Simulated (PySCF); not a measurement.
# What BLYP and PBE0 cost for C7H12

C7H12 (SMILES CCC1=C(C)CC1) has 19 atoms, and is taken here as neutral and with spin multiplicity 1. An NMR calculation at the PBE0/pcSseg-1 level (179 basis functions) took 23 s in PySCF, on 1 thread of an Arm Neoverse V1.

Neighbour distances: C–C 1.34 to 1.55 Å, C–H 1.09 Å. NMR calculations, computed with PySCF 2.14.0 (with in-house routines). Settings: density fitting. Each run used 1 thread of an Arm Neoverse V1.
- BLYP (def2-SVP, 158 functions): 28 s; mean C shielding 134.2 ppm, mean H shielding 30.10 ppm, HOMO–LUMO gap 5.33 eV
- PBE0 (pcSseg-1, 179 functions): 23 s; mean C shielding 128.1 ppm, mean H shielding 29.88 ppm, HOMO–LUMO gap 7.41 eV

No ratio is drawn from the two times, since the runs differ in settings.

Each time is the wall time of a single run on a host shared with other jobs, which makes it rough. Results belong to these settings; their convergence is not shown here.
